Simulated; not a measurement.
NaSi2OCl2: results and run times by method

NaSi2OCl2 has 6 atoms, and is taken here as neutral and with spin multiplicity 2. A run at the MP2/def2-TZVPP level (231 basis functions) finished in 14 s, on 2 threads of an Arm Neoverse V1.

Neighbour distances include: Si–Cl 2.28 Å, Na–Cl 2.63 Å, Si–Si 2.56 Å, Na–Si 3.25 Å. Single points, run with an electronic-structure code. Settings: unrestricted. Each run used 2 threads of an Arm Neoverse V1.

Method   Basis                       Energy (hartree)  Correlation energy (hartree)  Dipole (D)  Wall time  Notes
PBE0     def2-TZVPD (253 functions)  −1736.43236       –                             4.85        41 s       also forces
MP2      def2-TZVPP (231 functions)  −1734.80808       −0.97999                      –           14 s       22 frozen orbitals
CCSD(T)  def2-SVP (101 functions)    −1733.83264       −0.67352                      –           30 s       22 frozen orbitals

No ratio to PBE0/def2-TZVPD is drawn for MP2/def2-TZVPP or CCSD(T)/def2-SVP, since the runs differ in settings.

Another geometry was used too. Neighbour distances include: Si–Cl 2.21 Å, Na–Cl 2.44 Å, Si–Si 2.48 Å, Na–Si 2.87 Å. Single point, computed with an electronic-structure code. Settings: def2-SVP (101 functions); unrestricted; no search from other starts. r²SCAN-D4 took 6.6 s on 2 threads of an Arm Neoverse V1. Result: energy −1736.30263 hartree.

The MP2/def2-TZVPP run was launched with:
    dft run input.yaml --threads 2 --pin off --max-ram 4350MiB --events-out events.jsonl --progress --plain --runs-dir runs

Times are wall-clock times, each measured once on a host shared with other jobs, which makes it rough. The program was a development build of December 2026, and later builds may differ in speed. Unless noted, its times include a search for a lower state from other starts. The results hold for the settings shown, and need not be converged.
